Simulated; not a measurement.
# The cost of calculations on NaCd31Te32

The system is a supercell of composition NaCd31Te32 with a charge of +1 per cell. A run at the HSE06 level (64 atoms, 1×1×1 shifted k mesh) took 2.9 min, on one NVIDIA GB200 GPU and 8 threads of an Arm Neoverse V2. Every run below took under five minutes.

Cell: 64 atoms, edges of 12.979 Å, angles of 90°, 34.16 Å³ per atom. Single points with forces, populations and analysis of states, run with an electronic-structure code. Settings: a 1×1×1 shifted k mesh; spin-polarised; symmetry off. Each one ran with one NVIDIA GB200 GPU and 8 threads of an Arm Neoverse V2.

| Method | Basis | Gap (eV) | Largest force (eV/Å) | Net moment (μB) | Wall time |
| --- | --- | --- | --- | --- | --- |
| r²SCAN | PAW, 500 eV | 0.08 | 0.105 | 1.93 | 12 s |
| HSE06 | PAW, 420 eV | – | 0.085 | – | 2.9 min |

No ratio is drawn from the two times, since the runs differ in settings. At one k point in this cell, the results of HSE06 may be off.

The HSE06 run was launched with `dft run in.yaml --threads 8 --pin off --max-ram 118750MiB --runs-dir r --events-out ev --progress --plain --backend cuda --devices 0, --max-vram 170GiB`.

Each time is the wall time of a single run on a host shared with other jobs, which makes it rough. Other jobs may have used the GPU too. The program was a development build of December 2026, and later builds may differ in speed. With spin, its times can include a search for a lower state. Gaps lie between the cell's highest filled and lowest empty level on the k mesh. The results hold for the settings shown, and need not be converged.
